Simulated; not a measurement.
# Si22N at 2 levels of theory: results, times and hardware

The system is a supercell of composition Si22N. A run at the HSE06 level (23 atoms, 1×1×1 shifted k mesh) took 14 s, on one NVIDIA H100 GPU and 4 threads of an AMD EPYC 7R13 (Zen 3). Every run below took under a minute.

Cell: 23 atoms, edges of 7.683, 7.683 and 11.525 Å, angles of 60°, 20.92 Å³ per atom. Single point with forces, populations and analysis of states, computed with an electronic-structure code. Settings: plane waves to 420 eV with PAW; a 1×1×1 shifted k mesh; spin-polarised; symmetry off. HSE06 took 14 s on one NVIDIA H100 GPU and 4 threads of an AMD EPYC 7R13 (Zen 3). Result: gap 1.34 eV, largest force 0.218 eV/Å, net moment 1.00 μB.

At one k point in this cell, the results of HSE06 may be off.

Starting cell: 23 atoms, edges of 7.683, 7.683 and 11.525 Å, angles of 60°, 20.92 Å³ per atom. Its atoms' positions may differ from those above. Relaxation of the atoms, computed with an electronic-structure code. Further output: populations. Settings: plane waves to 420 eV with PAW; a 1×1×1 shifted k mesh; spin-polarised; symmetry off. PBEsol took 20 s on one NVIDIA H100 GPU and 4 threads of an AMD EPYC 7R13 (Zen 3). Result: gap 0.51 eV, net moment 1.00 μB.

The HSE06 run was launched with `dft run in.yaml --threads 4 --pin off --max-ram 61750MiB --runs-dir r --events-out ev --progress --plain --backend cuda --devices 0, --max-vram 37GiB`.

Each time is the wall time of a single run on a host shared with other jobs, which makes it rough. Other jobs may have used the GPU too. The program was a development build of December 2026, and later builds may differ in speed. With spin, its times can include a search for a lower state. Gaps lie between the cell's highest filled and lowest empty level on the k mesh. The 1×1×1 mesh is coarse, and a denser one would cost more. The results hold for the settings shown, and need not be converged.
